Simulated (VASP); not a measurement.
# What PBE and r²SCAN cost for Au4S

The system is a crystal of composition Au4S. A run at the r²SCAN level (5 atoms, 8×8×8 k mesh) took 4.2 min in VASP, with 1 MPI rank on an AMD EPYC (Zen 5). Every run below took under five minutes.

Cell: 5 atoms, space group P-43m, edges of 4.689 Å, angles of 90°, 20.62 Å³ per atom. Single points with forces, stress and fields on a grid, computed with VASP 6.6.1. Settings: an 8×8×8 k mesh; no spin polarisation. Each one ran with 1 MPI rank on an AMD EPYC (Zen 5).
- LDA (plane waves to 500 eV with PAW (Au, S)): 60 s; gap 0.27 eV, pressure −8.7 GPa, largest force 0.174 eV/Å
- PBE (plane waves to 500 eV with PAW (Au, S)): 63 s; gap 0.34 eV, pressure −0.2 GPa, largest force 0.003 eV/Å
- r²SCAN (plane waves to 550 eV with PAW (Au, S)): 4.2 min; gap 0.56 eV, pressure −2.6 GPa, largest force 0.127 eV/Å

No ratio to PBE is drawn for r²SCAN, since the runs differ in settings. The time of r²SCAN includes a first step with PBE, which took 59 s.

Each step of the r²SCAN run was launched with `mpirun -np 1 vasp_std > vasp.out`.

Each time is the wall time of a single run on a host shared with other jobs, which makes it rough. Gaps are read on the k mesh, which can miss the band edges. Results belong to these settings; their convergence is not shown here.
